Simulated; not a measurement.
# Timings for CH6AsInO: ωB97 and B2GP-PLYP

CH6AsInO has 10 atoms, and is taken here with a charge of +1 and with spin multiplicity 2. A run at the B2GP-PLYP/def2-TZVPP level (244 basis functions) finished in 25 s, on 4 threads of an Intel Xeon 6975P-C (Granite Rapids).

Neighbour distances: In–As 3.21 Å, In–O 2.50 Å, In–H 2.15 Å, O–H 1.20 Å. No bond of normal length joins its 6 pieces, which come within 1.36 Å. The geometry need not be a minimum. Single point, computed with an electronic-structure code. Settings: def2-SVP (116 functions); restricted open-shell; core potential. ωB97 took 8.5 s on 4 threads of an Intel Xeon 6975P-C (Granite Rapids). Result: energy −2542.15202 hartree.

Another geometry was used too. Neighbour distances include: In–As 2.69 Å, In–O 2.09 Å, C–As 1.64 Å, In–H 1.54 Å. The geometry need not be a minimum. Single point with forces, run with an electronic-structure code. Settings: def2-TZVPP (244 functions); unrestricted; density fitting; core potential. B2GP-PLYP (15 frozen orbitals) took 25 s on 4 threads of an Intel Xeon 6975P-C (Granite Rapids). Result: energy −2541.71921 hartree.

The B2GP-PLYP/def2-TZVPP run was launched with `dft run in.yaml --threads 4 --pin off --events-out ev --progress --plain --max-ram 10444MiB`.

Each time is the wall time of a single run on a host shared with other jobs, which makes it rough. The times of the program are those of a development build of December 2026. Unless noted, its times include a search for a lower state from other starts. Results belong to these settings; their convergence is not shown here.
